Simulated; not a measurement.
# CH3AlFGe at 2 levels of theory: results, times and hardware

CH3AlFGe (SMILES [F][Ge]1[CH2][AlH]1) has 7 atoms, and is taken here as neutral and with spin multiplicity 2. A run at the r²SCAN-D4/def2-SVP level (93 basis functions) finished in 2.8 s, on 2 threads of an Intel Xeon Platinum 8375C (Ice Lake). Every run below took under ten seconds.

Neighbour distances include: Al–Ge 2.52 Å, Ge–F 1.85 Å, Ge–C 2.20 Å, Al–C 1.96 Å. Single points, run with an electronic-structure code. Settings: unrestricted. Each run used 2 threads of an Intel Xeon Platinum 8375C (Ice Lake).
- r²SCAN-D4 (def2-SVP, 93 functions; no search from other starts): 2.8 s; energy −2458.60597 hartree
- HF (STO-3G, 40 functions): 0.73 s; energy −2427.83309 hartree

No cost ratio is given, since the runs differ in settings.

The r²SCAN-D4/def2-SVP run was launched with `dft run input.yaml --threads 2 --pin off --max-ram 4350MiB --events-out events.jsonl --progress --plain --runs-dir runs`.

Times are wall-clock times, each measured once on a shared host, where other jobs can slow it. The program was a development build of December 2026, and later builds may differ in speed. Unless noted, its times include a search for a lower state from other starts. The results hold for the settings shown, and need not be converged.
